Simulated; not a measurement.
# How long does r²SCAN take for Hf31ZnHO64?

The system is a supercell of composition Hf31ZnHO64 with a charge of +1 per cell. A run at the r²SCAN level (97 atoms, 1×1×1 k mesh) needed 3.8 s, on one NVIDIA H100 GPU and 4 threads of an AMD EPYC 7R13 (Zen 3).

Cell: 97 atoms, edges of 10.323, 10.425 and 10.705 Å, angles of 90°, 99.7° and 90°, 11.71 Å³ per atom. Single points with forces, computed with an electronic-structure code. Settings: a 1×1×1 k mesh; no spin polarisation. Each run used one NVIDIA H100 GPU and 4 threads of an AMD EPYC 7R13 (Zen 3).
- PBE (plane waves to 420 eV with PAW (an earlier set); started from an earlier run): 2.2 s; gap 0.03 eV, largest force 0.021 eV/Å
- r²SCAN (plane waves to 500 eV with PAW (an earlier set)): 3.8 s; gap 0.03 eV, largest force 0.410 eV/Å

No ratio is drawn from the two times, since the runs differ in settings.

Each time is the wall time of a single run on a host shared with other jobs, which makes it rough. Other jobs may have used the GPU too. The program was a development build of December 2026, and later builds may differ in speed. Gaps lie between the cell's highest filled and lowest empty level on the k mesh. Results belong to these settings; their convergence is not shown here.
